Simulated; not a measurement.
# Zn3H6O6: results and run times by method

Zn3H6O6 has 15 atoms, and is taken here with a charge of −1 and with spin multiplicity 2. A run at the B3LYP-D4/def2-TZVP level (366 basis functions) took 3.2 s, on one NVIDIA H100 GPU and 2 threads of an AMD EPYC 7R13 (Zen 3), building on an earlier run. Every run below took under a minute.

Neighbour distances: Zn–Zn 2.92 Å, Zn–O 1.79 to 1.95 Å, O–H 0.96 to 0.97 Å. Single points, computed with an electronic-structure code. Settings: def2-TZVP (366 functions); unrestricted; no search from other starts. Hardware for each run: one NVIDIA H100 GPU and 2 threads of an AMD EPYC 7R13 (Zen 3).

| Method | Energy (hartree) | Wall time | Notes |
| --- | --- | --- | --- |
| PBE-D4 | −5792.30229 | 3.2 s | started from an earlier run |
| B3LYP-D4 | −5793.74078 | 3.2 s | started from an earlier run |
| PBE0-D4 | −5792.34240 | 6.5 s |  |

No ratio to PBE-D4 is drawn for B3LYP-D4 or PBE0-D4, because of different settings or a start from an earlier run. The highest filled level lies above zero in at least one run, where the extra charge is then held only by the finite basis.

The starting geometry is the same as above. Geometry optimisation, computed with an electronic-structure code. Settings: def2-SVP (207 functions); unrestricted; no search from other starts. r²SCAN-D4 took 45 s on one NVIDIA H100 GPU and 2 threads of an AMD EPYC 7R13 (Zen 3). Result: energy −5791.97499 hartree.

The highest filled level lies above zero in at least one run, where the extra charge is then held only by the finite basis.

The B3LYP-D4/def2-TZVP run was launched with `dft run in.yaml --threads 2 --pin off --events-out ev --progress --plain --max-ram 32768MiB --backend cuda --devices 0, --max-vram 18GiB`.

Each time is the wall time of a single run on a host shared with other jobs, which makes it rough. Other jobs may have used the GPU too. The program was a development build of December 2026, and later builds may differ in speed. The results hold for the settings shown, and need not be converged.
